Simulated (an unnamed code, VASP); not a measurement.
# Timings for TlPbPS4: PBE and r²SCAN

The system is a periodic cell of composition TlPbPS4. A run at the r²SCAN level (28 atoms, 3×4×3 k mesh) took 4.5 min in the unnamed code, on 1 thread of an Arm Neoverse V2.

Cell: 28 atoms, space group Pnma, edges of 12.523, 6.665 and 8.947 Å, angles of 90°, 26.67 Å³ per atom. Single points with forces, stress, populations and field gradients, run with the unnamed code. Settings: a 3×4×3 k mesh; no spin polarisation. Each run used 1 thread of an Arm Neoverse V2.
- PBE (plane waves to 420 eV with PAW): 2.0 min; gap 2.07 eV, pressure 0.2 GPa, largest force 0.102 eV/Å
- r²SCAN (plane waves to 500 eV with PAW; also fields on a grid): 4.5 min; gap 2.40 eV, pressure −1.1 GPa, largest force 0.197 eV/Å

No ratio is drawn from the two times, since the runs differ in settings.

The cell is the same as above. Single point with forces, stress and field gradients, run with VASP 6.6.1. Settings: plane waves to 440 eV with PAW (P, Pb_d, S, Tl_d); a 3×4×3 k mesh; no spin polarisation. r²SCAN result: gap 2.40 eV, pressure −1.4 GPa, largest force 0.292 eV/Å.

The r²SCAN (unnamed code) run was launched with `dft run input.yaml --threads 1 --pin off --max-ram 3072MiB --backend cpu --events-out ev --progress --plain --runs-dir out`.

Times are wall-clock times, each measured once on a shared host, where other jobs can slow it. The times of the unnamed code are those of a development build of December 2026. Gaps are read on the k mesh, which can miss the band edges. The results hold for the settings shown, and need not be converged.
